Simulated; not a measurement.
GeI4 at 8 levels of theory: results, times and hardware

GeI4 has 5 atoms, and is taken here as neutral and with spin multiplicity 1. A run at the CCSD(T)/def2-SVP level (136 basis functions) finished in 62 s, on 4 threads of an Arm Neoverse V1, building on an earlier run. Every run below took under five minutes.

Neighbour distances: I–I 2.88 Å, Ge–I 2.56 to 2.68 Å. Single points, run with an electronic-structure code. Settings: no search from other starts; core potential; started from an earlier run. Each one ran with 4 threads of an Arm Neoverse V1.

Method     Basis                      Energy (hartree)  Correlation energy (hartree)  HOMO–LUMO gap (eV)  Dipole (D)  Wall time  Notes
LDA        def2-TZVP (248 functions)  −3263.15769       –                             1.27                –           2.0 s
PBE-D4     def2-TZVP (248 functions)  −3267.61549       –                             1.33                2.32        4.5 s      also forces
r²SCAN-D4  def2-TZVP (248 functions)  −3268.41280       –                             1.53                –           8.5 s
HSE06-D4   def2-TZVP (248 functions)  −3267.74903       –                             2.12                –           9.5 s
LC-ωPBE    def2-TZVP (248 functions)  −3267.77777       –                             6.30                –           5.5 s
PBE0-D4    def2-TZVP (248 functions)  −3267.75236       –                             2.80                –           13 s
MP2        def2-TZVP (248 functions)  −3264.32754       −2.23499                      –                   –           11 s       25 frozen orbitals
CCSD(T)    def2-SVP (136 functions)   −3262.52965       −0.74586                      –                   –           62 s       25 frozen orbitals

No ratio to PBE-D4/def2-TZVP is drawn for the higher levels, since the runs differ in settings.

The CCSD(T)/def2-SVP run was launched with:
    dft run in.yaml --threads 4 --pin off --events-out ev --progress --plain --max-ram 4787MiB

Times are wall-clock times, each measured once on a host shared with other jobs, which makes it rough. The program was a development build of December 2026, and later builds may differ in speed. Results belong to these settings; their convergence is not shown here.
